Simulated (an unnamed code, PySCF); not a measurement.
# C4H2N2O: results and run times by method

C4H2N2O (SMILES N#Cc1ccno1) has 9 atoms, and is taken here as neutral and with spin multiplicity 1. A TDDFT calculation at the PBE0/def2-SVPD level (159 basis functions) finished in PySCF.

Neighbour distances include: N–O 1.34 Å, C–O 1.35 Å, C–N 1.15 to 1.31 Å, C–C 1.38 to 1.41 Å. Single points, computed with the unnamed code. Each run used 2 threads of an Intel Xeon at 2.7 GHz.
- r²SCAN-D4 (def2-SVP, 108 functions; no search from other starts): 1.3 s; energy −337.83175 hartree
- HF (STO-3G, 37 functions): 0.24 s; energy −332.03133 hartree

No cost ratio is given, since the runs differ in settings.

Another geometry was used too. Neighbour distances include: N–O 1.34 Å, C–O 1.35 Å, C–N 1.15 to 1.30 Å, C–C 1.38 to 1.41 Å. TDDFT calculation with polarisability and fields on a grid, computed with PySCF 2.14.0 (with in-house routines). Settings: def2-SVPD (159 functions); density fitting; PBE0 (6 singlets and 2 triplets). Result: lowest singlet excitation 5.63 eV, HOMO–LUMO gap 6.28 eV.

The r²SCAN-D4/def2-SVP run was launched with `dft run input.yaml --threads 2 --pin off --max-ram 4350MiB --events-out events.jsonl --progress --plain --runs-dir runs`.

Each time is the wall time of a single run on a host shared with other jobs, which makes it rough. The unnamed code was a development build of December 2026, and later builds may differ in speed. Unless noted, its times include a search for a lower state from other starts. The results hold for the settings shown, and need not be converged.
